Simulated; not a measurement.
# SiNH4OF: results and run times by method

SiNH4OF (SMILES N.[H][O+]=[Si-]F) has 8 atoms, and is taken here as neutral and with spin multiplicity 1. A geometry optimisation at the B3LYP-D4/def2-SVP level (80 basis functions) took 38 s, on 1 thread of an Arm Neoverse V1.

Neighbour distances: Si–F 1.66 Å, Si–O 1.62 Å, O–H 0.96 Å, N–H 1.01 Å. No bond of normal length joins SiHOF and NH3, which come within 2.40 Å. Single points, computed with an electronic-structure code. Each one ran with 2 threads of an Arm Neoverse V1.

| Method | Basis | Energy (hartree) | Wall time | Notes |
| --- | --- | --- | --- | --- |
| r²SCAN-D4 | def2-SVP (80 functions) | −521.38890 | 1.3 s | no search from other starts |
| HF | STO-3G (28 functions) | −513.54232 | 0.10 s |  |

No ratio is drawn from the two times, since the runs differ in settings.

Neighbour distances at the start: Si–F 1.66 Å, Si–O 1.67 Å, O–H 0.97 Å, N–H 1.02 to 1.04 Å. No bond of normal length joins SiHOF and NH3, which come within 2.52 Å. Geometry optimisation, run with an electronic-structure code. Settings: def2-SVP (80 functions). B3LYP-D4 took 38 s on 1 thread of an Arm Neoverse V1. Result: energy −521.54375 hartree, dipole 0.65 D.

The B3LYP-D4/def2-SVP run was launched with `dft run input.yaml --threads 1 --pin off --max-ram 2048MiB --backend cpu --events-out ev --progress --plain --runs-dir out`.

Times are wall-clock times, each measured once on a host shared with other jobs, which makes it rough. The program was a development build of December 2026, and later builds may differ in speed. Unless noted, its times include a search for a lower state from other starts. The results hold for the settings shown, and need not be converged.
